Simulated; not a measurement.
# C2H3Si: results and run times by method

C2H3Si has 6 atoms, and is taken here with a charge of +1 and with spin multiplicity 1. A geometry optimisation at the PBE0-D4/def2-TZVP level (117 basis functions) needed 47 s, on 2 threads of an Arm Neoverse V1. Every run below took under a minute.

Neighbour distances at the start: Si–C 1.78 Å, C–C 1.31 Å, Si–H 1.52 Å, C–H 1.11 Å. Geometry optimisation, computed with an electronic-structure code. Settings: def2-TZVP (117 functions). PBE0-D4 took 47 s on 2 threads of an Arm Neoverse V1. Result: energy −366.95946 hartree.

Neighbour distances at the start: Si–C 1.21 Å, C–C 1.74 Å, Si–H 1.42 Å, C–H 1.06 Å. Geometry optimisation, run with an electronic-structure code. Settings: def2-SVP (61 functions). PBE-D4 took 21 s on 2 threads of an Intel Xeon Platinum 8259CL (Cascade Lake). Result: energy −366.68975 hartree.

The PBE0-D4/def2-TZVP run was launched with `dft run in.yaml --threads 2 --pin off --events-out ev --progress --plain --max-ram 4352MiB`.

Times are wall-clock times, each measured once on a shared host, where other jobs can slow it. The times of the program are those of a development build of December 2026. Unless noted, its times include a search for a lower state from other starts. The results hold for the settings shown, and need not be converged.
